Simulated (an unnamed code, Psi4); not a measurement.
The cost of calculations on SO

SO has 2 atoms, and is taken here as neutral and with spin multiplicity 3, which need not be its ground state. A run at the CCSDT(Q)/cc-pV(Q+d)Z level (119 basis functions) finished in 75 s in the unnamed code, on one NVIDIA H100 GPU and 2 threads of an AMD EPYC 7R13 (Zen 3).

Neighbour distances: S–O 1.52 Å. Single points, computed with the unnamed code.

Method    Basis                        Energy (hartree)  Correlation energy (hartree)  Wall time  Hardware                                            Notes
PBE       cc-pV(Q+d)Z (119 functions)  −473.18438        –                             4.3 s      1 × NVIDIA H100 + 2 threads, AMD EPYC 7R13 (Zen 3)  unrestricted
r²SCAN    cc-pV(Q+d)Z (119 functions)  −473.36498        –                             3.9 s      1 × NVIDIA H100 + 2 threads, AMD EPYC 7R13 (Zen 3)  unrestricted
HF        cc-pV(Q+d)Z (119 functions)  −472.41294        –                             2.6 s      1 thread, AMD EPYC 7R13 (Zen 3)                     unrestricted
B3LYP     cc-pV(Q+d)Z (119 functions)  −473.44135        –                             6.5 s      1 × NVIDIA H100 + 2 threads, AMD EPYC 7R13 (Zen 3)  unrestricted
PBE0      cc-pV(Q+d)Z (119 functions)  −473.20460        –                             5.5 s      1 × NVIDIA H100 + 2 threads, AMD EPYC 7R13 (Zen 3)  unrestricted
ωB97M-V   cc-pV(Q+d)Z (119 functions)  −473.38106        –                             7.0 s      1 × NVIDIA H100 + 2 threads, AMD EPYC 7R13 (Zen 3)  unrestricted
B2PLYP    cc-pV(Q+d)Z (119 functions)  −473.26443        –                             6.0 s      1 × NVIDIA H100 + 2 threads, AMD EPYC 7R13 (Zen 3)  6 frozen orbitals; unrestricted
RPA@PBE   cc-pV(Q+d)Z (119 functions)  −473.05386        −0.66981                      3.0 s      1 × NVIDIA H100 + 2 threads, AMD EPYC 7R13 (Zen 3)  6 frozen orbitals; unrestricted
CCSD(T)   cc-pV(Q+d)Z (119 functions)  −472.85415        −0.44121                      7.5 s      1 × NVIDIA H100 + 2 threads, AMD EPYC 7R13 (Zen 3)  6 frozen orbitals; unrestricted
CCSDT(Q)  cc-pV(Q+d)Z (119 functions)  −472.85670        −0.44375                      75 s       1 × NVIDIA H100 + 2 threads, AMD EPYC 7R13 (Zen 3)  6 frozen orbitals; unrestricted
CCSDTQ    cc-pV(D+d)Z (37 functions)   −472.67623        −0.32298                      46 s       1 × NVIDIA H100 + 2 threads, AMD EPYC 7R13 (Zen 3)  6 frozen orbitals; unrestricted
full CI   6-31G (22 functions)         −472.42400        –                             7.5 s      1 × NVIDIA H100 + 2 threads, AMD EPYC 7R13 (Zen 3)  6 frozen orbitals; restricted open-shell

No ratio to PBE/cc-pV(Q+d)Z is drawn for the higher levels, because of different settings or searches for a lower state. CCSDT(Q)/cc-pV(Q+d)Z lies 2.55 millihartree below CCSD(T)/cc-pV(Q+d)Z.

Neighbour distances at the start: S–O 1.48 Å. Geometry optimisations, run with the unnamed code. Settings: unrestricted.

Method     Basis                      Energy (hartree)  Correlation energy (hartree)  Dipole (D)  Wall time  Hardware                                               Notes
PBE-D4     def2-TZVPP (73 functions)  −473.17271        –                             1.48        3.7 s      2 threads, Arm Neoverse V1
r²SCAN-D4  def2-TZVPP (73 functions)  −473.35297        –                             1.48        7.1 s      2 threads, Arm Neoverse V1
B3LYP-D4   def2-TZVPP (73 functions)  −473.43037        –                             1.62        3.8 s      2 threads, Arm Neoverse V1
B2PLYP     def2-TZVPP (73 functions)  −473.24210        –                             –           13 s       2 threads, Arm Neoverse V1                             6 frozen orbitals
MP2        def2-TZVPP (73 functions)  −472.77846        −0.37481                      –           6.0 s      1 thread, Intel Xeon Platinum 8488C (Sapphire Rapids)  6 frozen orbitals
CCSD(T)    cc-pV(T+d)Z                −472.81480        −0.40782                      –           19 s       2 threads, Intel Xeon 6975P-C (Granite Rapids)         6 frozen orbitals

No ratio to PBE-D4/def2-TZVPP is drawn for the higher levels, because of different hardware or settings or possibly different numbers of steps.

Neighbour distances: S–O 1.48 Å. Single points, run with Psi4 1.11. Settings: def2-TZVPPD (91 functions); unrestricted. Each one ran with 1 thread of an Intel Xeon Platinum 8259CL (Cascade Lake).

Method      Energy (hartree)  Correlation energy (hartree)  Dipole (D)  Notes
PBE         −473.17377        –                             1.35
r²SCAN      −473.35437        –                             1.38
HF          −472.40630        –                             1.87
ωB97X-V     −473.32159        –                             1.55
DSD-PBEP86  −473.00369        –                             –           6 frozen orbitals; density fitting for correlation
MP2         −472.78247        −0.37617                      –           6 frozen orbitals
MP3         −472.78918        −0.38288                      –           6 frozen orbitals
CCSD(T)     −472.81477        −0.40847                      –           6 frozen orbitals

MP2 gives 92 % of the correlation energy of CCSD(T).

The geometry is the same as just above. Single points, computed with the unnamed code. Hardware for each run: 1 thread of an Arm Neoverse V1.

Method               Basis                       Energy (hartree)  Wall time  Notes
PBE                  def2-TZVPPD (91 functions)  −473.17377        3.6 s      unrestricted
FIC-NEVPT4(SD)(8,7)  cc-pVTZ (64 functions)      −472.80474        3.3 s      restricted open-shell

No ratio is drawn from the two times, since the runs differ in settings.

The CCSDT(Q)/cc-pV(Q+d)Z run was launched with:
    dft run in.yaml --threads 2 --pin off --events-out ev --progress --plain --max-ram 49920MiB --backend cuda --devices 0, --max-vram 37GiB

Times are wall-clock times, each measured once on a shared host, where other jobs can slow it. Other jobs may have used the GPU too. The unnamed code was a development build of December 2026, and later builds may differ in speed. Unless noted, its times include a search for a lower state from other starts. Results belong to these settings; their convergence is not shown here.
